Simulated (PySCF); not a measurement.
# C3H12Ge2 at 2 levels of theory: results, times and hardware

C3H12Ge2 (SMILES C[CH](C)[GeH2][GeH3]) has 17 atoms, and is taken here as neutral and with spin multiplicity 1. A TDDFT calculation at the PBE0/def2-SVPD level (232 basis functions) finished in 21 s in PySCF, on 1 thread of an AMD EPYC 9R45 (Zen 5). Every run below took under a minute.

Neighbour distances include: Ge–Ge 2.38 Å, Ge–C 2.00 Å, C–C 1.52 Å, Ge–H 1.50 to 1.51 Å. TDDFT calculations with polarisability, computed with PySCF 2.14.0 (with in-house routines). Settings: density fitting. Each one ran with 1 thread of an AMD EPYC 9R45 (Zen 5).

| Method | Basis | Lowest singlet excitation (eV) | HOMO–LUMO gap (eV) | Wall time | Notes |
| --- | --- | --- | --- | --- | --- |
| PBE0 | def2-SVPD (232 functions) | 7.00 | 8.09 | 21 s | 6 singlets and 2 triplets |
| X3LYP | 6-311G** (214 functions) | 7.03 | 7.88 | 18 s | 6 singlets and 2 triplets; Tamm–Dancoff |

No cost ratio is given, since the runs differ in settings.

Each time is the wall time of a single run on a shared host, where other jobs can slow it. The results hold for the settings shown, and need not be converged.
